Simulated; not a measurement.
# What HF and r²SCAN cost for C5H8OSi

C5H8OSi (SMILES C[SiH]1C=CC(O)=C1) has 15 atoms, and is taken here as neutral and with spin multiplicity 1. A run at the r²SCAN-D4/def2-SVP level (142 basis functions) finished in 3.9 s, on 2 threads of an Intel Xeon at 2.7 GHz. Every run below took under ten seconds.

Neighbour distances include: Si–C 1.88 to 1.90 Å, C–O 1.36 Å, C–C 1.33 to 1.46 Å, Si–H 1.47 Å. Single points, computed with an electronic-structure code. Hardware for each run: 2 threads of an Intel Xeon at 2.7 GHz.
- r²SCAN-D4 (def2-SVP, 142 functions; no search from other starts): 3.9 s; energy −559.56961 hartree, HOMO–LUMO gap 3.43 eV
- HF (STO-3G, 47 functions): 0.47 s; energy −551.10049 hartree

No cost ratio is given, since the runs differ in settings.

The r²SCAN-D4/def2-SVP run was launched with `dft run input.yaml --threads 2 --pin off --max-ram 5220MiB --events-out events.jsonl --progress --plain --runs-dir runs`.

Times are wall-clock times, each measured once on a host shared with other jobs, which makes it rough. The times of the program are those of a development build of December 2026. Unless noted, its times include a search for a lower state from other starts. Results belong to these settings; their convergence is not shown here.
